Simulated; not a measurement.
# Timings for CH4TeZn: PBE, CCSD(T) and more

CH4TeZn has 7 atoms, and is taken here with a charge of +1 and with spin multiplicity 2. A run at the CCSD(T)/def2-SVP level (91 basis functions) needed 3.7 min, on 1 thread of an Arm Neoverse V1. Every run below took under five minutes.

Neighbour distances: Zn–Te 2.49 Å, Zn–C 1.94 Å, Te–H 1.66 Å, C–H 1.09 Å. Single points, computed with an electronic-structure code. Settings: def2-SVP (91 functions); unrestricted; core potential. Hardware for each run: 1 thread of an Arm Neoverse V1.

| Method | Energy (hartree) | Correlation energy (hartree) | Wall time | Notes |
| --- | --- | --- | --- | --- |
| PBE | −2087.01431 | – | 30 s |  |
| SVWN5 | −2083.68214 | – | 16 s |  |
| r²SCAN | −2087.42019 | – | 39 s |  |
| HF | −2084.47234 | – | 11 s |  |
| PBE0 | −2087.06978 | – | 27 s |  |
| MP2 | −2085.09060 | −0.61826 | 8.7 s | 10 frozen orbitals |
| CCSD(T) | −2085.11504 | −0.64270 | 3.7 min | 10 frozen orbitals |

No ratio to PBE is drawn for the higher levels, because of different settings or searches for a lower state. MP2 gives 96 % of the correlation energy of CCSD(T).

The CCSD(T) run was launched with `dft run in.yaml --threads 1 --pin off --max-ram 2610MiB --events-out events.jsonl --progress --plain --runs-dir runs`.

Each time is the wall time of a single run on a shared host, where other jobs can slow it. The program was a development build of December 2026, and later builds may differ in speed. Unless noted, its times include a search for a lower state from other starts. Results belong to these settings; their convergence is not shown here.
